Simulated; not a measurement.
GaS: results and run times by method

GaS has 2 atoms, and is taken here as neutral and with spin multiplicity 6, which need not be its ground state. A run at the CCSD(T)/def2-QZVPP level (159 basis functions) took 60 s, on 1 thread of an Arm Neoverse V1.

Neighbour distances: Ga–S 2.29 Å. Single points, computed with an electronic-structure code. Settings: def2-QZVPP (159 functions). Each one ran with 1 thread of an Arm Neoverse V1.

Method   Energy (hartree)  Correlation energy (hartree)  Wall time  Notes
BLYP     −2322.91269       –                             4.1 s      unrestricted
PBE      −2322.38263       –                             3.9 s      unrestricted
B97M-V   −2322.35007       –                             14 s       unrestricted
r²SCAN   −2322.81227       –                             11 s       unrestricted
HF       −2320.67250       –                             10 s       unrestricted
B3LYP    −2322.90515       –                             6.5 s      unrestricted
PBE0     −2322.45622       –                             6.5 s      unrestricted
ωB97M-V  −2322.71016       –                             18 s       unrestricted
B2PLYP   −2322.30413       –                             12 s       19 frozen orbitals; unrestricted
CCSD(T)  −2320.85633       −0.19180                      60 s       19 frozen orbitals; restricted open-shell

No ratio to PBE is drawn for the higher levels, because of different settings or searches for a lower state.

The CCSD(T) run was launched with:
    dft run in.yaml --threads 1 --pin off --events-out ev --progress --plain --max-ram 2393MiB

Times are wall-clock times, each measured once on a host shared with other jobs, which makes it rough. The program was a development build of December 2026, and later builds may differ in speed. Unless noted, its times include a search for a lower state from other starts. Results belong to these settings; their convergence is not shown here.
